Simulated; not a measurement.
# Timings for CmSi3: PBE and r²SCAN

The system is a periodic cell of composition CmSi3. A run at the r²SCAN level (8 atoms, 8×8×4 k mesh) took 67 s, on 2 threads of an Arm Neoverse V2. Every run below took under five minutes.

Cell: 8 atoms, edges of 4.084, 4.084 and 8.199 Å, angles of 90°, 17.09 Å³ per atom. Single points with forces, stress, populations and fields on a grid, computed with an electronic-structure code. Settings: an 8×8×4 k mesh; spin-polarised. Each one ran with 2 threads of an Arm Neoverse V2.

| Method | Basis | Gap (eV) | Pressure (GPa) | Wall time | Notes |
| --- | --- | --- | --- | --- | --- |
| PBE | PAW, 420 eV | none | 0.0 | 2.2 min | started from an earlier run; also bands on a path, DOS and Bader charges |
| r²SCAN | PAW, 500 eV | none | 1.1 | 67 s |  |

No ratio is drawn from the two times, since the runs differ in settings.

The r²SCAN run was launched with `dft run input.yaml --threads 2 --pin off --max-ram 3072MiB --backend cpu --events-out ev --progress --plain --runs-dir out`.

Times are wall-clock times, each measured once on a shared host, where other jobs can slow it. The times of the program are those of a development build of December 2026. With spin, its times can include a search for a lower state. Some runs may not have reached the lowest state. The results hold for the settings shown, and need not be converged.
